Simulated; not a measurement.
# CH5Sn at 6 levels of theory: results, times and hardware

CH5Sn has 7 atoms, and is taken here with a charge of +1 and with spin multiplicity 1. A run at the CCSD(T)/def2-TZVPP level (151 basis functions) took 22 s, on 2 threads of an Arm Neoverse V2. Every run below took under a minute.

Neighbour distances: Sn–H 1.76 Å, C–H 1.09 to 1.10 Å. No bond of normal length joins CH4 and SnH, which come within 2.45 Å. Single points, computed with an electronic-structure code. Settings: def2-TZVPP (151 functions); core potential. Each run used 2 threads of an Arm Neoverse V2.
- PBE-D4: 1.3 s; energy −255.07178 hartree
- r²SCAN-D4: 2.9 s; energy −255.18387 hartree
- B3LYP-D4: 1.6 s; energy −255.22506 hartree
- PBE0-D4: 1.6 s; energy −255.08797 hartree, HOMO–LUMO gap 4.43 eV
- ωB97M-V: 6.0 s; energy −255.04928 hartree
- CCSD(T) (5 frozen orbitals): 22 s; energy −254.39908 hartree, correlation energy −0.52230 hartree

With matching settings and hardware, r²SCAN-D4 took about 2.2 times as long as PBE-D4, ωB97M-V about 4.6 times and CCSD(T) about 17 times.

The CCSD(T) run was launched with `dft run in.yaml --threads 2 --pin off --events-out ev --progress --plain --max-ram 4352MiB`.

Each time is the wall time of a single run on a shared host, where other jobs can slow it. The times of the program are those of a development build of December 2026. Unless noted, its times include a search for a lower state from other starts. The results hold for the settings shown, and need not be converged.
